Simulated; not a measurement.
InSi2HF2 at 3 levels of theory: results, times and hardware

InSi2HF2 has 6 atoms, and is taken here with a charge of +1 and with spin multiplicity 2. A run at the CCSD(T)/def2-SVP level (95 basis functions) finished in 26 s, on 2 threads of an Intel Xeon Platinum 8259CL (Cascade Lake).

Neighbour distances: In–Si 3.12 Å, Si–Si 2.28 Å, Si–F 1.59 to 1.60 Å, Si–H 1.50 Å. Single points, computed with an electronic-structure code. Settings: unrestricted; core potential. Each one ran with 2 threads of an Intel Xeon Platinum 8259CL (Cascade Lake).

Method   Basis                       Energy (hartree)  Correlation energy (hartree)  Wall time  Notes
PBE0     def2-TZVPD (231 functions)  −968.92949        –                             19 s       also forces
MP2      def2-TZVPP (210 functions)  −967.46987        −0.94788                      20 s       16 frozen orbitals
CCSD(T)  def2-SVP (95 functions)     −966.67665        −0.63492                      26 s       16 frozen orbitals

No ratio to PBE0/def2-TZVPD is drawn for MP2/def2-TZVPP or CCSD(T)/def2-SVP, since the runs differ in settings.

The CCSD(T)/def2-SVP run was launched with:
    dft run input.yaml --threads 2 --pin off --max-ram 4350MiB --events-out events.jsonl --progress --plain --runs-dir runs

Each time is the wall time of a single run on a host shared with other jobs, which makes it rough. The program was a development build of December 2026, and later builds may differ in speed. Unless noted, its times include a search for a lower state from other starts. Results belong to these settings; their convergence is not shown here.
